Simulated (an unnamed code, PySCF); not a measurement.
# What r²SCAN and CCSD(T) cost for C2H10OSi4

C2H10OSi4 (SMILES [SiH3]C#C[SiH2][SiH2]O[SiH3]) has 17 atoms, and is taken here as neutral and with spin multiplicity 1. A run at the CCSD(T)/def2-SVP level (164 basis functions) needed 54 s in the unnamed code, on 2 threads of an Intel Xeon at 2.7 GHz.

Neighbour distances include: Si–Si 2.36 Å, Si–O 1.66 Å, Si–C 1.84 Å, C–C 1.23 Å. Single points, computed with the unnamed code. Hardware for each run: 2 threads of an Intel Xeon at 2.7 GHz.
- MP2 (def2-TZVPP, 401 functions; 23 frozen orbitals): 28 s; energy −1313.33324 hartree, correlation energy −1.02285 hartree
- CCSD(T) (def2-SVP, 164 functions; 23 frozen orbitals): 54 s; energy −1312.64304 hartree, correlation energy −0.93702 hartree

No cost ratio is given, since the runs differ in settings.

Another geometry was used too. Neighbour distances include: Si–Si 2.31 Å, Si–O 1.62 to 1.63 Å, Si–C 1.85 Å, C–C 1.21 Å. NMR calculation with field gradients, computed with PySCF 2.14.0 (with in-house routines). Settings: pcSseg-1 (197 functions); density fitting; PBE0. Result: mean C shielding 71.3 ppm, mean H shielding 26.89 ppm, HOMO–LUMO gap 6.85 eV.

Neighbour distances include: Si–Si 2.31 Å, Si–O 1.62 to 1.63 Å, Si–C 1.85 Å, C–C 1.21 Å. Single point, computed with the unnamed code. Settings: def2-SVP (164 functions); no search from other starts. r²SCAN-D4 took 3.9 s on 2 threads of an Intel Xeon at 2.7 GHz. Result: energy −1314.74859 hartree, HOMO–LUMO gap 5.27 eV.

The CCSD(T)/def2-SVP run was launched with `dft run input.yaml --threads 2 --pin off --max-ram 5220MiB --events-out events.jsonl --progress --plain --runs-dir runs`.

Each time is the wall time of a single run on a shared host, where other jobs can slow it. The unnamed code was a development build of December 2026, and later builds may differ in speed. Unless noted, its times include a search for a lower state from other starts. Results belong to these settings; their convergence is not shown here.
